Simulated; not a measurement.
# CHGeS at 3 levels of theory: results, times and hardware

CHGeS (SMILES [CH]#[Ge][S]) has 4 atoms, and is taken here as neutral and with spin multiplicity 2. A geometry optimisation at the PBE0/def2-TZVP level (122 basis functions) needed 63 s, on 1 thread of an Arm Neoverse V2. Every run below took under five minutes.

Neighbour distances: Ge–S 2.06 Å, Ge–C 1.84 Å, C–H 1.09 Å. Single points, computed with an electronic-structure code. Settings: unrestricted. Each run used 1 thread of an Arm Neoverse V1.

| Method | Basis | Energy (hartree) | Wall time | Notes |
| --- | --- | --- | --- | --- |
| r²SCAN-D4 | def2-SVP (69 functions) | −2513.32093 | 4.5 s | no search from other starts |
| HF | STO-3G (33 functions) | −2482.79674 | 2.4 s |  |

No cost ratio is given, since the runs differ in settings. ⟨S²⟩ of the unrestricted determinant reaches 2.09, against 0.75 for a pure spin state.

Neighbour distances at the start: Ge–S 2.06 Å, Ge–C 1.84 Å, C–H 1.09 Å. Geometry optimisation, computed with an electronic-structure code. Settings: def2-TZVP (122 functions); unrestricted. PBE0 took 63 s on 1 thread of an Arm Neoverse V2. Result: energy −2513.36488 hartree, dipole 1.88 D.

The PBE0/def2-TZVP run was launched with `dft run in.yaml --threads 1 --pin off --events-out ev --progress --plain --max-ram 2176MiB`.

Times are wall-clock times, each measured once on a host shared with other jobs, which makes it rough. The times of the program are those of a development build of December 2026. Unless noted, its times include a search for a lower state from other starts. The results hold for the settings shown, and need not be converged.
